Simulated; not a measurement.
# C2H6NaO2: results and run times by method

C2H6NaO2 has 11 atoms, and is taken here with a charge of +1 and with spin multiplicity 1. A run at the r²SCAN-D4/def2-SVP level (101 basis functions) finished in 1.8 s, on 2 threads of an Arm Neoverse V2. Every run below took under ten seconds.

Neighbour distances include: Na–O 2.03 Å, Na–C 2.70 to 2.72 Å, C–O 1.43 Å, C–C 1.52 Å. Single points, run with an electronic-structure code. Each run used 2 threads of an Arm Neoverse V2.

| Method | Basis | Energy (hartree) | Wall time | Notes |
| --- | --- | --- | --- | --- |
| r²SCAN-D4 | def2-SVP (101 functions) | −392.01086 | 1.8 s | no search from other starts |
| HF | STO-3G (35 functions) | −385.84650 | 0.12 s |  |

No ratio is drawn from the two times, since the runs differ in settings.

The r²SCAN-D4/def2-SVP run was launched with `dft run input.yaml --threads 2 --pin off --max-ram 4350MiB --events-out events.jsonl --progress --plain --runs-dir runs`.

Times are wall-clock times, each measured once on a shared host, where other jobs can slow it. The times of the program are those of a development build of December 2026. Unless noted, its times include a search for a lower state from other starts. Results belong to these settings; their convergence is not shown here.
